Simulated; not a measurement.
# TiIr at 2 levels of theory: results, times and hardware

The system is a crystal of composition TiIr. A relaxation of cell and atoms at the r²SCAN level (2 atoms, 18×18×16 k mesh) took 2.5 min, on 1 thread of an Arm Neoverse V1.

Starting cell: 2 atoms, space group P4/mmm, edges of 2.928, 2.928 and 3.481 Å, angles of 90°, 14.92 Å³ per atom. Relaxations of cell and atoms, run with an electronic-structure code. Settings: an 18×18×16 k mesh; no spin polarisation.
- PBE (plane waves to 420 eV with PAW): 95 s on 1 thread of an Arm Neoverse N1; relaxed volume 15.10 Å³/atom, no gap
- r²SCAN (plane waves to 500 eV with PAW): 2.5 min on 1 thread of an Arm Neoverse V1; relaxed volume 14.87 Å³/atom, no gap

No ratio is drawn from the two times, since the runs differ in hardware and settings.

The r²SCAN run was launched with `dft run input.yaml --threads 1 --pin off --max-ram 2560MiB --backend cpu --events-out ev --progress --plain --runs-dir out`.

Times are wall-clock times, each measured once on a host shared with other jobs, which makes it rough. The program was a development build of December 2026, and later builds may differ in speed. Results belong to these settings; their convergence is not shown here.
